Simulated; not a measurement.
# What PBE and MP2 cost for Cr3P3

Cr3P3 has 6 atoms, and is taken here as neutral and with spin multiplicity 4, which need not be its ground state. A run at the MP2/def2-TZVP level (246 basis functions) took 65 s, on 4 threads of an Arm Neoverse V2, building on an earlier run.

Neighbour distances: Cr–Cr 2.73 to 2.90 Å, Cr–P 2.33 to 2.72 Å, P–P 2.12 Å. Single points, run with an electronic-structure code. Settings: def2-TZVP (246 functions); unrestricted; no search from other starts; started from an earlier run. Each one ran with 4 threads of an Arm Neoverse V2.

| Method | Energy (hartree) | Correlation energy (hartree) | Wall time | Notes |
| --- | --- | --- | --- | --- |
| PBE-D4 | −4156.48601 | – | 11 s |  |
| B97M-V | −4156.58911 | – | 32 s |  |
| r²SCAN-D4 | −4157.46975 | – | 27 s |  |
| PBE0-D4 | −4156.57294 | – | 25 s |  |
| r²SCAN0-D4 | −4157.33544 | – | 34 s |  |
| B2PLYP | −4156.58800 | – | 38 s | 30 frozen orbitals |
| MP2 | −4153.73443 | −1.52479 | 65 s | 30 frozen orbitals |

No ratio to PBE-D4 is drawn for the higher levels, because of a start from an earlier run. ⟨S²⟩ of the unrestricted determinant reaches 10.18, against 3.75 for a pure spin state.

The MP2 run was launched with `dft run in.yaml --threads 4 --pin off --events-out ev --progress --plain --max-ram 8704MiB`.

Each time is the wall time of a single run on a shared host, where other jobs can slow it. The times of the program are those of a development build of December 2026. The results hold for the settings shown, and need not be converged.
